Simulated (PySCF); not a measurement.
# CH3O at 5 levels of theory: results, times and hardware

CH3O has 5 atoms, and is taken here as neutral and with spin multiplicity 2. A run at the CCSD(T)/jun-cc-pV(T+d)Z level (120 basis functions) finished in 4.3 min in PySCF, on 1 thread of an Arm Neoverse V2. Every run below took under five minutes.

Neighbour distances: C–O 1.11 Å, C–H 1.11 Å, H–H 0.77 Å. No bond of normal length joins CHO and H2, which come within 2.54 Å. Single points, computed with PySCF 2.14.0 (with in-house routines). Settings: unrestricted.

| Method | Basis | Energy (hartree) | Correlation energy (hartree) | Dipole (D) | Wall time | Hardware | Notes |
| --- | --- | --- | --- | --- | --- | --- | --- |
| BLYP-D3(BJ) | ma-def2-TZVP (88 functions) | −115.00533 | – | 1.71 | 3.1 s | 1 thread, Arm Neoverse N1 | density fitting |
| HF | jun-cc-pV(T+d)Z (120 functions) | −114.37476 | – | 2.35 | 0.69 s | 1 thread, Arm Neoverse V2 | density fitting |
| PBE0-D3(BJ) | ma-def2-TZVP (88 functions) | −114.89145 | – | 1.93 | 1.4 s | 1 thread, Arm Neoverse V2 | density fitting |
| MP2 | jun-cc-pV(T+d)Z (120 functions) | −114.77196 | −0.39712 | – | 4.0 s | 1 thread, Arm Neoverse V2 | 2 frozen orbitals |
| CCSD(T) | jun-cc-pV(T+d)Z (120 functions) | −114.80437 | −0.42953 | – | 4.3 min | 1 thread, Arm Neoverse V2 | 2 frozen orbitals |

At the same numerical settings on the same kind of machine, CCSD(T)/jun-cc-pV(T+d)Z took about 64 times as long as MP2/jun-cc-pV(T+d)Z. MP2/jun-cc-pV(T+d)Z gives 92 % of the correlation energy of CCSD(T)/jun-cc-pV(T+d)Z.

Each time is the wall time of a single run on a host shared with other jobs, which makes it rough. Results belong to these settings; their convergence is not shown here.
